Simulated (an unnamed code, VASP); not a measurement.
What r²SCAN cost for AlN

The system is a crystal of composition AlN. A relaxation of cell and atoms at the r²SCAN+rVV10 level (4 atoms, 8×8×8 k mesh) finished in 25 s in the unnamed code, on 2 threads of an AMD EPYC 7R13 (Zen 3).

Starting cell: 4 atoms, space group Cmcm, edges of 5.692, 5.692 and 2.758 Å, angles of 90°, 90° and 152.1°, 10.46 Å³ per atom. Relaxation of cell and atoms, computed with the unnamed code. Further output: fields on a grid. Settings: plane waves to 500 eV with PAW; an 8×8×8 k mesh; no spin polarisation. r²SCAN+rVV10 took 25 s on 2 threads of an AMD EPYC 7R13 (Zen 3). Result: relaxed volume 10.32 Å³/atom, gap 3.39 eV.

The cell is the same as at the start above. Single point with forces and stress, computed with VASP 6.6.1. Settings: plane waves to 520 eV with PAW (Al, N); an 8×8×6 k mesh; no spin polarisation; PBEsol. Result: gap 2.78 eV, pressure 0.0 GPa, largest force 0.007 eV/Å.

The r²SCAN+rVV10 run was launched with:
    dft run input.yaml --threads 2 --pin off --max-ram 29491MiB --backend cpu --events-out ev --progress --plain --runs-dir out

Each time is the wall time of a single run on a shared host, where other jobs can slow it. The unnamed code was a development build of December 2026, and later builds may differ in speed. Gaps are read on the k mesh, which can miss the band edges. The results hold for the settings shown, and need not be converged.
